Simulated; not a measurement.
# What r²SCAN and PBE0 cost for C4H5OPS

C4H5OPS (SMILES COc1cpcs1) has 12 atoms, and is taken here as neutral and with spin multiplicity 3, which need not be its ground state. A run at the PBE0/def2-SVPD level (194 basis functions) finished in 7.2 s, on 4 threads of an Arm Neoverse V1.

Neighbour distances include: C–S 1.72 to 1.74 Å, C–P 1.71 to 1.77 Å, C–O 1.34 to 1.42 Å, C–C 1.38 Å. Single point, computed with an electronic-structure code. Settings: def2-SVPD (194 functions); unrestricted. PBE0 took 7.2 s on 4 threads of an Arm Neoverse V1. Result: energy −969.15806 hartree.

Another geometry was used too. Neighbour distances include: C–S 1.72 to 1.73 Å, C–P 1.70 to 1.77 Å, C–O 1.35 to 1.41 Å, C–C 1.36 Å. Single point, run with an electronic-structure code. Settings: def2-SVP (131 functions); unrestricted; no search from other starts. r²SCAN-D4 took 3.6 s on 4 threads of an Arm Neoverse V1. Result: energy −969.48751 hartree.

The PBE0/def2-SVPD run was launched with `dft run input.yaml --threads 4 --pin off --max-ram 7830MiB --events-out events.jsonl --progress --plain --runs-dir runs`.

Times are wall-clock times, each measured once on a shared host, where other jobs can slow it. The times of the program are those of a development build of December 2026. Unless noted, its times include a search for a lower state from other starts. Results belong to these settings; their convergence is not shown here.
